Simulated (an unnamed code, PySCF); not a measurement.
# What r²SCAN cost for C5H10Se

C5H10Se (SMILES C[Se]C1CC1C) has 16 atoms, and is taken here as neutral and with spin multiplicity 1. A TDDFT calculation at the PBE0/def2-SVPD level (221 basis functions) finished in PySCF.

Neighbour distances: C–Se 1.94 to 1.95 Å, C–C 1.50 to 1.51 Å, C–H 1.08 to 1.09 Å. Single points, run with the unnamed code. Hardware for each run: 4 threads of an Arm Neoverse V2.

| Method | Basis | Energy (hartree) | Wall time | Notes |
| --- | --- | --- | --- | --- |
| r²SCAN-D4 | def2-SVP (152 functions) | −2597.50637 | 2.1 s | no search from other starts |
| HF | STO-3G (53 functions) | −2566.38715 | 0.20 s |  |

No ratio is drawn from the two times, since the runs differ in settings.

Another geometry was used too. Neighbour distances: C–Se 1.95 Å, C–C 1.50 to 1.51 Å, C–H 1.08 to 1.09 Å. TDDFT calculation with polarisability, run with PySCF 2.14.0 (with in-house routines). Settings: def2-SVPD (221 functions); density fitting; PBE0 (6 singlets and 2 triplets). Result: lowest singlet excitation 4.68 eV, HOMO–LUMO gap 6.16 eV.

The r²SCAN-D4/def2-SVP run was launched with `dft run input.yaml --threads 4 --pin off --max-ram 7830MiB --events-out events.jsonl --progress --plain --runs-dir runs`.

Each time is the wall time of a single run on a shared host, where other jobs can slow it. The times of the unnamed code are those of a development build of December 2026. Unless noted, its times include a search for a lower state from other starts. Results belong to these settings; their convergence is not shown here.
